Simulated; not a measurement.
# How long does r²SCAN take for CH4Al2N?

CH4Al2N (SMILES C=[N+]1[Al][AlH2-]1) has 8 atoms, and is taken here as neutral and with spin multiplicity 2. A run at the r²SCAN-D4/def2-SVP level (84 basis functions) took 3.9 s, on 2 threads of an Arm Neoverse V1. Every run below took under ten seconds.

Neighbour distances include: Al–Al 2.64 Å, Al–N 1.83 to 1.90 Å, C–N 1.33 Å, Al–H 1.56 Å. Single points, computed with an electronic-structure code. Settings: unrestricted. Hardware for each run: 2 threads of an Arm Neoverse V1.
- r²SCAN-D4 (def2-SVP, 84 functions; no search from other starts): 3.9 s; energy −579.74365 hartree
- HF (STO-3G, 32 functions): 0.28 s; energy −571.41485 hartree

No ratio is drawn from the two times, since the runs differ in settings.

The r²SCAN-D4/def2-SVP run was launched with `dft run input.yaml --threads 2 --pin off --max-ram 4350MiB --events-out events.jsonl --progress --plain --runs-dir runs`.

Each time is the wall time of a single run on a shared host, where other jobs can slow it. The times of the program are those of a development build of December 2026. Unless noted, its times include a search for a lower state from other starts. Results belong to these settings; their convergence is not shown here.
